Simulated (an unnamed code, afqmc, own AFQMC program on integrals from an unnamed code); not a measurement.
# How long does AFQMC/HF take for NH3S?

NH3S has 5 atoms, and is taken here as neutral and with spin multiplicity 3, which need not be its ground state. A run at the AFQMC/HF/cc-pVTZ level (106 basis functions) finished in 66 s in afqmc, on one NVIDIA H100 GPU and 2 threads of an AMD EPYC 7R13 (Zen 3), building on an earlier run.

Neighbour distances: S–H 1.38 Å, N–H 1.01 Å. No bond of normal length joins NH2 and HS, which come within 1.35 Å. The geometry need not be a minimum. Single points, run with the unnamed code.

| Method | Basis | Energy (hartree) | Correlation energy (hartree) | Hardware | Notes |
| --- | --- | --- | --- | --- | --- |
| BLYP | cc-pVDZ (47 functions) | −454.59877 | – | 1 thread, Arm Neoverse V2 | unrestricted |
| PBE | cc-pVDZ (47 functions) | −454.37974 | – | 1 thread, Arm Neoverse V2 | unrestricted |
| r²SCAN | cc-pVDZ (47 functions) | −454.56641 | – | 1 thread, Arm Neoverse V2 | unrestricted |
| HF | cc-pVDZ (47 functions) | −453.62966 | – | 1 thread, Arm Neoverse V2 | unrestricted |
| B3LYP | cc-pVDZ (47 functions) | −454.64198 | – | 1 thread, Arm Neoverse V2 | unrestricted |
| PBE0 | cc-pVDZ (47 functions) | −454.41701 | – | 1 thread, Arm Neoverse V2 | unrestricted |
| ωB97M-V | cc-pVDZ (47 functions) | −454.55945 | – | 1 thread, Arm Neoverse V2 | unrestricted |
| PBE-QIDH | cc-pVDZ (47 functions) | −454.28978 | – | 1 thread, Arm Neoverse V2 | 6 frozen orbitals; unrestricted |
| MP2 | cc-pVDZ (47 functions) | −453.91234 | −0.28271 | 1 thread, Arm Neoverse V2 | no frozen orbitals; unrestricted; density fitting; also forces |
| RPA@PBE | cc-pVDZ (47 functions) | −454.10057 | −0.49979 | 1 thread, Arm Neoverse V2 | 6 frozen orbitals; unrestricted |
| SC-NEVPT2(4,4) | cc-pVDZ (47 functions) | −453.90698 | – | 1 thread, Arm Neoverse V2 | frozen core; restricted open-shell |
| CCSD(T) | cc-pVDZ (47 functions) | −453.94893 | −0.31927 | 1 thread, Arm Neoverse V2 | 6 frozen orbitals; unrestricted |
| CCSD(T) | def2-QZVPP (217 functions) | −454.11240 | −0.43866 | 1 × NVIDIA H100 + 1 thread, AMD EPYC 7R13 (Zen 3) | 6 frozen orbitals; unrestricted |
| CCSDT(Q) | cc-pVDZ (47 functions) | −453.95047 | −0.32081 | 1 thread, Arm Neoverse V2 | 6 frozen orbitals; unrestricted |
| full CI | STO-3G (17 functions) | −448.59531 | – | 1 thread, Arm Neoverse V2 | 6 frozen orbitals; restricted open-shell; no search from other starts |

No ratio to PBE/cc-pVDZ is drawn for the higher levels, because of different hardware or settings or searches for a lower state. CCSDT(Q)/cc-pVDZ lies 1.54 millihartree below CCSD(T)/cc-pVDZ.

The geometry is the same as above. Single point, run with afqmc (an in-house AFQMC program). Settings: cc-pVTZ (106 functions); unrestricted; 14 correlated electrons; integrals made beforehand. AFQMC/HF (phaseless, with the HF trial state; statistical error 1.10 millihartree) took 66 s on one NVIDIA H100 GPU and 2 threads of an AMD EPYC 7R13 (Zen 3). Result: energy −454.07493 hartree.

The AFQMC/HF/cc-pVTZ run was launched with `afqmc ham --method phaseless --trial hf --walkers 900 --populations 10 --least-time 40 --time-step 0.005 --steps-per-block 20 --equilibration-blocks 112 --max-blocks 4000 --target-error 0.0011 --factor-cut 1e-05 --start spin_pure --seed 5955 --taylor-order 6`.

Times are wall-clock times, each measured once on a host shared with other jobs, which makes it rough. Other jobs may have used the GPU too. The unnamed code was a development build of December 2026. The results hold for the settings shown, and need not be converged.
